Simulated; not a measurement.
# B2NCl at 3 levels of theory: results, times and hardware

B2NCl (SMILES [B]N=BCl) has 4 atoms, and is taken here as neutral and with spin multiplicity 1. A run at the CCSD(T)/def2-TZVPP level (135 basis functions) took 4.2 s, on 2 threads of an Intel Xeon 6975P-C (Granite Rapids). Every run below took under ten seconds.

Neighbour distances: B–Cl 1.67 Å, B–N 1.27 to 1.36 Å. Single points, run with an electronic-structure code. Hardware for each run: 2 threads of an Intel Xeon 6975P-C (Granite Rapids).
- PBE0 (def2-TZVPD, 157 functions; also forces): 1.7 s; energy −564.39880 hartree, HOMO–LUMO gap 4.42 eV, dipole 5.54 D
- CCSD(T) (def2-TZVPP, 135 functions; 8 frozen orbitals): 4.2 s; energy −563.96016 hartree, correlation energy −0.58723 hartree

No ratio is drawn from the two times, since the runs differ in settings.

Another geometry was used too. Neighbour distances: B–Cl 1.63 Å, B–N 1.27 to 1.34 Å. Single point, computed with an electronic-structure code. Settings: def2-SVP (60 functions); no search from other starts. r²SCAN-D4 took 0.58 s on 2 threads of an Intel Xeon 6975P-C (Granite Rapids). Result: energy −564.31706 hartree, HOMO–LUMO gap 2.56 eV.

The CCSD(T)/def2-TZVPP run was launched with `dft run input.yaml --threads 2 --pin off --max-ram 4350MiB --events-out events.jsonl --progress --plain --runs-dir runs`.

Each time is the wall time of a single run on a shared host, where other jobs can slow it. The times of the program are those of a development build of December 2026. Unless noted, its times include a search for a lower state from other starts. Results belong to these settings; their convergence is not shown here.
